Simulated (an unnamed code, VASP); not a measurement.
# Timings for InGaAs2: PBE, HSE06 and more

The system is a crystal of composition InGaAs2. A run at the HSE06 level (4 atoms, 6×6×6 k mesh) finished in 4.2 min in the unnamed code, on one NVIDIA H100 GPU and 2 threads of an AMD EPYC 7R13 (Zen 3).

Cell: 4 atoms, space group R3m, edges of 7.320 Å, angles of 33.6°, 26.72 Å³ per atom. Single points with forces and stress, run with the unnamed code. Settings: a 6×6×6 k mesh; no spin polarisation.

| Method | Basis | Gap (eV) | Pressure (GPa) | Largest force (eV/Å) | Wall time | Hardware | Notes |
| --- | --- | --- | --- | --- | --- | --- | --- |
| PBE | PAW, 420 eV | none | −0.1 | 0.054 | 12 s | 1 thread, Arm Neoverse V1 |  |
| r²SCAN | PAW, 500 eV | none | −2.3 | 0.068 | 29 s | 1 thread, Arm Neoverse V2 |  |
| HSE06 | PAW, 420 eV | 0.21 | −2.2 | 0.013 | 4.2 min | 1 × NVIDIA H100 + 2 threads, AMD EPYC 7R13 (Zen 3) | also bands on a path |
| PBE0 | PAW, 420 eV | 0.72 | −2.5 | 0.021 | 64 s | 1 × NVIDIA H100 + 2 threads, AMD EPYC 7R13 (Zen 3) |  |

No ratio to PBE is drawn for r²SCAN, HSE06 or PBE0, since the runs differ in hardware and settings. HSE06 gives a gap of 0.21 eV where PBE gives none.

Starting cell: 4 atoms, space group R3m, edges of 4.192, 4.192 and 7.261 Å, angles of 73.2°, 73.2° and 60°, 26.05 Å³ per atom. Relaxations of cell and atoms, run with VASP 6.6.1. Settings: a 6×6×6 k mesh; no spin polarisation. Each run used 1 MPI rank on an AMD EPYC (Zen 5).

| Method | Basis | Relaxed volume (Å³/atom) | Gap (eV) |
| --- | --- | --- | --- |
| PBEsol | PAW (As, Ga_d, In_d), 500 eV | 25.51 | none |
| r²SCAN | PAW (As, Ga_d, In_d), 550 eV | 25.67 | 0.12 |

r²SCAN includes a first relaxation with PBE.

Each step of the r²SCAN (VASP) run was launched with `mpirun -np 1 vasp_std > vasp.out`.

Times are wall-clock times, each measured once on a host shared with other jobs, which makes it rough. Other jobs may have used the GPU too. The times of the unnamed code are those of a development build of December 2026. Gaps are read on the k mesh, which can miss the band edges. The results hold for the settings shown, and need not be converged.
